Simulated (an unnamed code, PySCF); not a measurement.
# C4H5Cl at 3 levels of theory: results, times and hardware

C4H5Cl (SMILES C#CC(C)Cl) has 10 atoms, and is taken here as neutral and with spin multiplicity 1. A run at the M06-2X/def2-TZVP level (191 basis functions) finished in PySCF, on 1 thread of an Arm Neoverse N1.

Neighbour distances: C–Cl 1.82 Å, C–C 1.20 to 1.52 Å, C–H 1.05 to 1.09 Å. Single points, run with the unnamed code. Each one ran with 2 threads of an Intel Xeon at 2.7 GHz.
- r²SCAN-D4 (def2-SVP, 99 functions; no search from other starts): 1.2 s; energy −615.17148 hartree
- HF (STO-3G, 34 functions): 0.23 s; energy −607.02128 hartree

No cost ratio is given, since the runs differ in settings.

Another geometry was used too. Neighbour distances: C–Cl 1.81 Å, C–C 1.21 to 1.52 Å, C–H 1.07 to 1.10 Å. Single point, computed with PySCF 2.14.0 (with in-house routines). Settings: def2-TZVP (191 functions); density fitting; M06-2X on 1 thread of an Arm Neoverse N1. Result: energy −615.54758 hartree, HOMO–LUMO gap 10.06 eV, dipole 1.93 D.

The r²SCAN-D4/def2-SVP run was launched with `dft run input.yaml --threads 2 --pin off --max-ram 4350MiB --events-out events.jsonl --progress --plain --runs-dir runs`.

Each time is the wall time of a single run on a host shared with other jobs, which makes it rough. The unnamed code was a development build of December 2026, and later builds may differ in speed. Unless noted, its times include a search for a lower state from other starts. The results hold for the settings shown, and need not be converged.
